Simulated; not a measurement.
What PBE and PBE0 cost for As4S2

As4S2 has 6 atoms, and is taken here as neutral and with spin multiplicity 1. A run at the PBE0-D4/def2-TZVP level (266 basis functions) needed 14 s, on 4 threads of an Arm Neoverse V1. Every run below took under a minute.

Neighbour distances: As–As 2.42 to 2.58 Å, As–S 2.20 to 2.50 Å. Single points, run with an electronic-structure code. Settings: def2-TZVP (266 functions); no search from other starts. Each run used 4 threads of an Arm Neoverse V1.

Method   Energy (hartree)  HOMO–LUMO gap (eV)  Wall time  Notes
LDA      −9724.20567       1.15                2.8 s      started from an earlier run
PBE-D4   −9738.38795       1.19                4.6 s      started from an earlier run
PBE0-D4  −9738.67856       2.61                14 s

No ratio to PBE-D4 is drawn for PBE0-D4, since the runs differ in settings.

The PBE0-D4 run was launched with:
    dft run in.yaml --threads 4 --pin off --events-out ev --progress --plain --max-ram 4787MiB

Each time is the wall time of a single run on a shared host, where other jobs can slow it. The times of the program are those of a development build of December 2026. The results hold for the settings shown, and need not be converged.
